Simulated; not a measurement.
# The cost of calculations on C7H10O

C7H10O (SMILES C=CC1CC(C=O)C1) has 18 atoms, and is taken here as neutral and with spin multiplicity 1. A run at the CCSD(T)/def2-SVP level (162 basis functions) needed 2.7 min, on 2 threads of an Intel Xeon at 2.5 GHz (Skylake/Cascade Lake). Every run below took under five minutes.

Neighbour distances: C–O 1.21 Å, C–C 1.34 to 1.56 Å, C–H 1.09 to 1.13 Å. Single points, computed with an electronic-structure code. Hardware for each run: 2 threads of an Intel Xeon at 2.5 GHz (Skylake/Cascade Lake).
- MP2 (def2-TZVPP, 388 functions; 8 frozen orbitals): 62 s; energy −347.21034 hartree, correlation energy −1.38047 hartree
- CCSD(T) (def2-SVP, 162 functions; 8 frozen orbitals): 2.7 min; energy −346.68872 hartree, correlation energy −1.24453 hartree

No cost ratio is given, since the runs differ in settings.

Another geometry was used too. Neighbour distances: C–O 1.20 Å, C–C 1.32 to 1.55 Å, C–H 1.08 to 1.11 Å. Single point, computed with an electronic-structure code. Settings: def2-SVP (162 functions); no search from other starts. r²SCAN-D4 took 7.5 s on 2 threads of an Intel Xeon at 2.5 GHz (Skylake/Cascade Lake). Result: energy −347.45912 hartree, HOMO–LUMO gap 4.37 eV.

The CCSD(T)/def2-SVP run was launched with `dft run input.yaml --threads 2 --pin off --max-ram 5220MiB --events-out events.jsonl --progress --plain --runs-dir runs`.

Each time is the wall time of a single run on a host shared with other jobs, which makes it rough. The program was a development build of December 2026, and later builds may differ in speed. Unless noted, its times include a search for a lower state from other starts. Results belong to these settings; their convergence is not shown here.
